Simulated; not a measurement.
# The cost of calculations on Cd2O2

Cd2O2 has 4 atoms, and is taken here with a charge of −1 and with spin multiplicity 2. A run at the PBE0-D4/def2-TZVPD level (160 basis functions) took 8.5 s, on 4 threads of an Arm Neoverse V1, building on an earlier run.

Neighbour distances: Cd–Cd 2.94 Å, Cd–O 2.30 Å, O–O 1.33 Å. Single points, computed with an electronic-structure code. Settings: def2-TZVPD (160 functions); unrestricted; no search from other starts; core potential; started from an earlier run. Each run used 4 threads of an Arm Neoverse V1.
- PBE-D4: 8.0 s; energy −485.88521 hartree
- r²SCAN-D4: 31 s; energy −486.05505 hartree
- PBE0-D4: 8.5 s; energy −485.83473 hartree

No ratio to PBE-D4 is drawn for r²SCAN-D4 or PBE0-D4, because of a start from an earlier run. The highest filled level lies above zero in at least one run, where the extra charge is then held only by the finite basis.

The PBE0-D4 run was launched with `dft run in.yaml --threads 4 --pin off --events-out ev --progress --plain --max-ram 3916MiB`.

Times are wall-clock times, each measured once on a host shared with other jobs, which makes it rough. The times of the program are those of a development build of December 2026. The results hold for the settings shown, and need not be converged.
